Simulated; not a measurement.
# What revPBE0 and ωB97X cost for C2H7AlClN

C2H7AlClN has 12 atoms, and is taken here with a charge of −1 and with spin multiplicity 2. A run at the ωB97X/aug-cc-pVTZ level (399 basis functions) needed 6.9 min, on 4 threads of an Arm Neoverse V1. Every run below took under ten minutes.

Neighbour distances include: Al–Cl 2.11 Å, Al–N 1.76 Å, Al–C 1.94 Å, C–N 1.45 Å. Single point with forces, computed with an electronic-structure code. Settings: aug-cc-pVTZ (399 functions); unrestricted. ωB97X took 6.9 min on 4 threads of an Arm Neoverse V1. Result: energy −837.94155 hartree.

Another geometry was used too. Neighbour distances include: Al–Cl 2.10 Å, Al–N 1.80 Å, Al–C 1.91 Å, C–N 1.49 Å. The geometry need not be a minimum. Single point with forces, run with an electronic-structure code. Settings: def2-mTZVP (122 functions); unrestricted; no search from other starts. revPBE0 took 3.1 s on 4 threads of an Arm Neoverse V1. Result: energy −837.71205 hartree.

The ωB97X/aug-cc-pVTZ run was launched with `dft run in.yaml --threads 4 --pin off --events-out ev --progress --plain --max-ram 10444MiB`.

Each time is the wall time of a single run on a host shared with other jobs, which makes it rough. The times of the program are those of a development build of December 2026. Unless noted, its times include a search for a lower state from other starts. The results hold for the settings shown, and need not be converged.
